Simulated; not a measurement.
# The cost of calculations on CuIn26P27

The system is a supercell of composition CuIn26P27 with a charge of −2 per cell. A run at the HSE06 level (54 atoms, 1×1×1 shifted k mesh) took 29 s, on one NVIDIA H100 GPU and 2 threads of an AMD EPYC 7R13 (Zen 3), building on an earlier run. Every run below took under a minute.

Cell: 54 atoms, edges of 12.533 Å, angles of 60°, 25.78 Å³ per atom. Single points with forces, computed with an electronic-structure code. Settings: no spin polarisation. Hardware for each run: one NVIDIA H100 GPU and 2 threads of an AMD EPYC 7R13 (Zen 3).
- PBE (plane waves to 420 eV with PAW (an earlier set); 2×2×2 shifted mesh; started from an earlier run; also populations and analysis of states): 18 s; gap 1.00 eV, largest force 0.008 eV/Å
- r²SCAN (plane waves to 500 eV with PAW (an earlier set); 2×2×2 shifted mesh): 15 s; gap 1.28 eV, largest force 0.118 eV/Å
- HSE06 (plane waves to 420 eV with PAW (an earlier set); 1×1×1 shifted mesh; started from an earlier run; also populations and analysis of states): 29 s; largest force 0.562 eV/Å

No ratio to PBE is drawn for r²SCAN or HSE06, since the runs differ in settings. At one k point in this cell, the results of HSE06 may be off.

Each time is the wall time of a single run on a host shared with other jobs, which makes it rough. Other jobs may have used the GPU too. The program was a development build of December 2026, and later builds may differ in speed. Gaps lie between the cell's highest filled and lowest empty level on the k mesh. The results hold for the settings shown, and need not be converged.
